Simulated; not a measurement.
# Timings for C4H8Se2: r²SCAN, CCSD(T) and more

C4H8Se2 (SMILES CC1C[Se][Se]C1) has 14 atoms, and is taken here as neutral and with spin multiplicity 1. A run at the CCSD(T)/def2-SVP level (160 basis functions) took 70 s, on 4 threads of an Arm Neoverse V1. Every run below took under five minutes.

Neighbour distances: Se–Se 2.41 Å, C–Se 1.99 Å, C–C 1.53 Å, C–H 1.11 to 1.12 Å. Single points, run with an electronic-structure code. Each run used 4 threads of an Arm Neoverse V1.

| Method | Basis | Energy (hartree) | Correlation energy (hartree) | Wall time | Notes |
| --- | --- | --- | --- | --- | --- |
| MP2 | def2-TZVPP (332 functions) | −4957.11625 | −1.23714 | 14 s | 22 frozen orbitals |
| CCSD(T) | def2-SVP (160 functions) | −4956.23484 | −1.12258 | 70 s | 22 frozen orbitals |

No cost ratio is given, since the runs differ in settings.

Another geometry was used too. Neighbour distances: Se–Se 2.34 Å, C–Se 1.98 Å, C–C 1.52 Å, C–H 1.09 to 1.10 Å. Single point, run with an electronic-structure code. Settings: def2-SVP (160 functions); no search from other starts. r²SCAN-D4 took 2.5 s on 4 threads of an Arm Neoverse V1. Result: energy −4959.55750 hartree.

The CCSD(T)/def2-SVP run was launched with `dft run input.yaml --threads 4 --pin off --max-ram 7830MiB --events-out events.jsonl --progress --plain --runs-dir runs`.

Each time is the wall time of a single run on a host shared with other jobs, which makes it rough. The times of the program are those of a development build of December 2026. Unless noted, its times include a search for a lower state from other starts. Results belong to these settings; their convergence is not shown here.
